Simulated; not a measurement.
# Timings for SiNH4O2F: PBE0 and PBE0-DH

SiNH4O2F has 9 atoms, and is taken here with a charge of −1 and with spin multiplicity 2. A run at the PBE0-DH/aug-cc-pVTZ level (326 basis functions) took 1.7 min, on 4 threads of an Intel Xeon 6975P-C (Granite Rapids).

Neighbour distances include: Si–F 1.61 Å, Si–O 1.65 Å, Si–N 1.71 Å, O–H 0.97 Å. Single point, run with an electronic-structure code. Settings: def2-TZVPD (236 functions); unrestricted; no search from other starts. PBE0 took 11 s on 1 thread of an Intel Xeon Platinum 8488C (Sapphire Rapids). Result: energy −596.84995 hartree.

Another geometry was used too. Neighbour distances include: Si–F 1.59 Å, Si–O 1.63 Å, Si–N 1.69 Å, O–H 0.96 Å. Single point with forces, computed with an electronic-structure code. Settings: aug-cc-pVTZ (326 functions); unrestricted. PBE0-DH (9 frozen orbitals) took 1.7 min on 4 threads of an Intel Xeon 6975P-C (Granite Rapids). Result: energy −596.83649 hartree.

The PBE0-DH/aug-cc-pVTZ run was launched with `dft run in.yaml --threads 4 --pin off --events-out ev --progress --plain --max-ram 10444MiB`.

Times are wall-clock times, each measured once on a host shared with other jobs, which makes it rough. The times of the program are those of a development build of December 2026. Unless noted, its times include a search for a lower state from other starts. Results belong to these settings; their convergence is not shown here.
